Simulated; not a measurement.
# AsH2: results and run times by method

AsH2 has 3 atoms, and is taken here with a charge of −1 and with spin multiplicity 1. A run at the CCSDTQ/aug-cc-pVDZ level (54 basis functions) took 6.5 s, on one NVIDIA H100 GPU and 2 threads of an AMD EPYC 7R13 (Zen 3). Every run below took under ten seconds.

Neighbour distances: As–H 1.53 Å. No bond of normal length joins AsH and H, which come within 1.94 Å. Single points, computed with an electronic-structure code.

| Method | Basis | Energy (hartree) | Correlation energy (hartree) | HOMO–LUMO gap (eV) | Wall time | Hardware | Notes |
| --- | --- | --- | --- | --- | --- | --- | --- |
| PBE | aug-cc-pVDZ (54 functions) | −2236.68848 | – | 1.51 | 0.51 s | 1 thread, AMD EPYC 7R13 (Zen 3) |  |
| r²SCAN | aug-cc-pVDZ (54 functions) | −2237.01311 | – | – | 1.3 s | 1 thread, AMD EPYC 7R13 (Zen 3) | also forces |
| HF | aug-cc-pVDZ (54 functions) | −2235.29090 | – | – | 1.3 s | 1 thread, AMD EPYC 7R13 (Zen 3) | unrestricted |
| B3LYP | aug-cc-pVDZ (54 functions) | −2237.07771 | – | – | 0.94 s | 1 thread, AMD EPYC 7R13 (Zen 3) |  |
| BHLYP | aug-cc-pVDZ (54 functions) | −2237.00473 | – | – | 0.91 s | 1 thread, AMD EPYC 7R13 (Zen 3) |  |
| ωB97M-V | aug-cc-pVDZ (54 functions) | −2236.89083 | – | 5.39 | 3.3 s | 1 thread, AMD EPYC 7R13 (Zen 3) | also forces |
| B2PLYP | aug-cc-pVDZ (54 functions) | −2236.60167 | – | – | 1.1 s | 1 thread, AMD EPYC 7R13 (Zen 3) | 14 frozen orbitals |
| RPA@PBE | aug-cc-pVDZ (54 functions) | −2235.53577 | −0.26341 | – | 1.0 s | 1 thread, AMD EPYC 7R13 (Zen 3) | 14 frozen orbitals |
| CCSD(T) | aug-cc-pVDZ (54 functions) | −2235.46058 | −0.16968 | – | 1.8 s | 1 thread, AMD EPYC 7R13 (Zen 3) | 14 frozen orbitals; also forces |
| CCSD(T) | aug-cc-pVTZ (105 functions) | −2235.56315 | −0.20021 | – | 8.5 s | 1 thread, AMD EPYC 7R13 (Zen 3) | 14 frozen orbitals; also forces |
| BCCD(T) | aug-cc-pVDZ (54 functions) | −2235.46058 | −0.16968 | – | 1.3 s | 1 thread, AMD EPYC 7R13 (Zen 3) | 14 frozen orbitals |
| CCSDT(Q) | aug-cc-pVDZ (54 functions) | −2235.46183 | −0.17093 | – | 4.9 s | 1 thread, AMD EPYC 7R13 (Zen 3) | 14 frozen orbitals |
| CCSDTQ | aug-cc-pVDZ (54 functions) | −2235.46186 | −0.17096 | – | 6.5 s | 1 × NVIDIA H100 + 2 threads, AMD EPYC 7R13 (Zen 3) | 14 frozen orbitals |

At the same numerical settings on the same kind of machine, RPA@PBE/aug-cc-pVDZ took about 0.90 times as long as B2PLYP/aug-cc-pVDZ, BCCD(T)/aug-cc-pVDZ about 1.1 times and CCSDT(Q)/aug-cc-pVDZ about 4.3 times. A ratio under one can come from fewer iterations or a quieter host. No ratio to B2PLYP/aug-cc-pVDZ is drawn for CCSD(T)/aug-cc-pVDZ, CCSD(T)/aug-cc-pVTZ or CCSDTQ/aug-cc-pVDZ, since the runs differ in hardware or settings. The highest filled level lies above zero in at least one run, where the extra charge is then held only by the finite basis. CCSDTQ/aug-cc-pVDZ lies 1.28 millihartree below CCSD(T)/aug-cc-pVDZ.

The CCSDTQ/aug-cc-pVDZ run was launched with `dft run in.yaml --threads 2 --pin off --events-out ev --progress --plain --max-ram 24576MiB --backend cuda --devices 0, --max-vram 18GiB`.

Each time is the wall time of a single run on a shared host, where other jobs can slow it. Other jobs may have used the GPU too. The times of the program are those of a development build of December 2026. Unless noted, its times include a search for a lower state from other starts. Results belong to these settings; their convergence is not shown here.
